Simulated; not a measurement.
# What PBE and HSE06 cost for Si15C15Cl

The system is a supercell of composition Si15C15Cl with a charge of −1 per cell. A run at the HSE06 level (31 atoms, 1×1×1 shifted k mesh) finished in 11 s, on 8 threads of an Arm Neoverse V1, building on an earlier run. Every run below took under a minute.

Cell: 31 atoms, edges of 7.586 Å, angles of 109.5°, 10.84 Å³ per atom. Single points with forces, computed with an electronic-structure code. Settings: a 1×1×1 shifted k mesh; no spin polarisation. Each one ran with 8 threads of an Arm Neoverse V1.

| Method | Basis | Gap (eV) | Largest force (eV/Å) | Wall time | Notes |
| --- | --- | --- | --- | --- | --- |
| PBE | PAW (an earlier set), 550 eV | 1.38 | 0.013 | 2.4 s |  |
| r²SCAN | PAW (an earlier set), 500 eV | 1.73 | 0.275 | 3.3 s |  |
| HSE06 | PAW (an earlier set), 420 eV | – | 0.341 | 11 s | started from an earlier run; also populations and analysis of states |

No ratio to PBE is drawn for r²SCAN or HSE06, since the runs differ in settings. At one k point in this cell, the results of HSE06 may be off.

The HSE06 run was launched with `dft run input.yaml --threads 8 --pin off --max-ram 19783MiB --backend cpu --events-out ev --progress --plain --runs-dir out`.

Times are wall-clock times, each measured once on a host shared with other jobs, which makes it rough. The program was a development build of December 2026, and later builds may differ in speed. Gaps lie between the cell's highest filled and lowest empty level on the k mesh. The 1×1×1 mesh is coarse, and a denser one would cost more. Results belong to these settings; their convergence is not shown here.
